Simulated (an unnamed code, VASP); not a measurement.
# The cost of calculations on AgAlO2

The system is a crystal of composition AgAlO2. A run at the HSE06 level (4 atoms, 6×6×4 k mesh) needed 41 s in the unnamed code, on 4 threads of an Arm Neoverse V1.

Cell: 4 atoms, space group P-4m2, edges of 3.015, 3.015 and 5.534 Å, angles of 90°, 12.58 Å³ per atom. Single points with forces, stress and bands on a path, run with the unnamed code. Settings: no spin polarisation. Hardware for each run: 4 threads of an Arm Neoverse V1.
- PBE (plane waves to 420 eV with PAW; 8×8×6 mesh): 2.2 s; gap 0.85 eV, pressure 4.1 GPa, largest force 0.159 eV/Å
- r²SCAN (plane waves to 500 eV with PAW; 8×8×6 mesh): 5.5 s; gap 1.29 eV, pressure −0.5 GPa, largest force 0.000 eV/Å
- HSE06 (plane waves to 420 eV with PAW; 6×6×4 mesh): 41 s; gap 2.37 eV, pressure 0.2 GPa, largest force 0.002 eV/Å

No ratio to PBE is drawn for r²SCAN or HSE06, since the runs differ in settings.

Starting cell: 4 atoms, space group P-4m2, edges of 3.056, 3.056 and 5.554 Å, angles of 90°, 12.97 Å³ per atom. Relaxation of cell and atoms, computed with VASP 6.6.1. Settings: plane waves to 660 eV with PAW (Ag, Al, O); an 8×8×4 k mesh; no spin polarisation. r²SCAN result: relaxed volume 12.52 Å³/atom, gap 1.27 eV.

The HSE06 run was launched with `dft run input.yaml --threads 4 --pin off --max-ram 3686MiB --backend cpu --events-out ev --progress --plain --runs-dir out`.

Each time is the wall time of a single run on a host shared with other jobs, which makes it rough. The times of the unnamed code are those of a development build of December 2026. Gaps are read on the k mesh, which can miss the band edges. The results hold for the settings shown, and need not be converged.
